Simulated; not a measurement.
Timings for Be2Se3: PBE and r²SCAN

The system is a crystal of composition Be2Se3. A run at the r²SCAN level (5 atoms, 8×8×4 k mesh) needed 18 s, on 1 thread of an Intel Xeon Platinum 8488C (Sapphire Rapids). Every run below took under five minutes.

Cell: 5 atoms, space group P-4m2, edges of 3.783, 3.783 and 7.188 Å, angles of 90°, 20.57 Å³ per atom. Single points with forces and stress, computed with an electronic-structure code. Settings: an 8×8×4 k mesh; no spin polarisation. Hardware for each run: 1 thread of an Intel Xeon Platinum 8488C (Sapphire Rapids).

Method  Basis        Gap (eV)  Pressure (GPa)  Largest force (eV/Å)  Wall time  Notes
PBE     PAW, 420 eV  none      0.0             0.001                 88 s       also bands on a path, DOS, Bader charges, populations and fields on a grid
r²SCAN  PAW, 500 eV  none      −1.0            0.318                 18 s

No ratio is drawn from the two times, since the runs differ in settings.

The r²SCAN run was launched with:
    dft run input.yaml --threads 1 --pin off --max-ram 2560MiB --backend cpu --events-out ev --progress --plain --runs-dir out

Times are wall-clock times, each measured once on a host shared with other jobs, which makes it rough. The times of the program are those of a development build of December 2026. The results hold for the settings shown, and need not be converged.
